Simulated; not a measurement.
C4H5Si: results and run times by method

C4H5Si (SMILES [C]#C[SiH2]C=C) has 10 atoms, and is taken here as neutral and with spin multiplicity 2. A run at the CCSD(T)/def2-SVP level (99 basis functions) needed 17 s, on 4 threads of an Arm Neoverse V2. Every run below took under a minute.

Neighbour distances: Si–C 1.83 to 1.85 Å, C–C 1.21 to 1.33 Å, Si–H 1.48 Å, C–H 1.09 Å. Single points, run with an electronic-structure code. Settings: unrestricted. Each run used 4 threads of an Arm Neoverse V2.

Method     Basis                       Energy (hartree)  Correlation energy (hartree)  Dipole (D)  Wall time  Notes
LDA        def2-TZVPP (236 functions)  −442.15466        –                             –           4.1 s
BLYP-D4    def2-TZVPP (236 functions)  −444.74332        –                             –           9.5 s
B97M-V     def2-TZVPP (236 functions)  −444.72095        –                             –           24 s
r²SCAN-D4  def2-TZVPP (236 functions)  −444.67085        –                             1.45        14 s       also forces
HSE06-D4   def2-TZVPP (236 functions)  −444.45903        –                             –           10 s
LC-ωPBE    def2-TZVPP (236 functions)  −444.57117        –                             –           12 s
PBE0-D4    def2-TZVPP (236 functions)  −444.47524        –                             –           9.5 s
PBE-QIDH   def2-TZVPP (236 functions)  −444.35406        –                             –           9.5 s      9 frozen orbitals
MP2        def2-TZVPP (236 functions)  −443.89777        −0.67222                      –           26 s       9 frozen orbitals
RPA@PBE    def2-TZVPP (236 functions)  −444.36422        −1.20641                      –           18 s       9 frozen orbitals
CCSD(T)    def2-SVP (99 functions)     −443.59231        −0.64391                      –           17 s       9 frozen orbitals

No ratio to LDA/def2-TZVPP is drawn for the higher levels, because of different settings or searches for a lower state. ⟨S²⟩ of the unrestricted determinant reaches 1.17, against 0.75 for a pure spin state.

The CCSD(T)/def2-SVP run was launched with:
    dft run in.yaml --threads 4 --pin off --events-out ev --progress --plain --max-ram 10444MiB

Times are wall-clock times, each measured once on a shared host, where other jobs can slow it. The program was a development build of December 2026, and later builds may differ in speed. Unless noted, its times include a search for a lower state from other starts. Results belong to these settings; their convergence is not shown here.
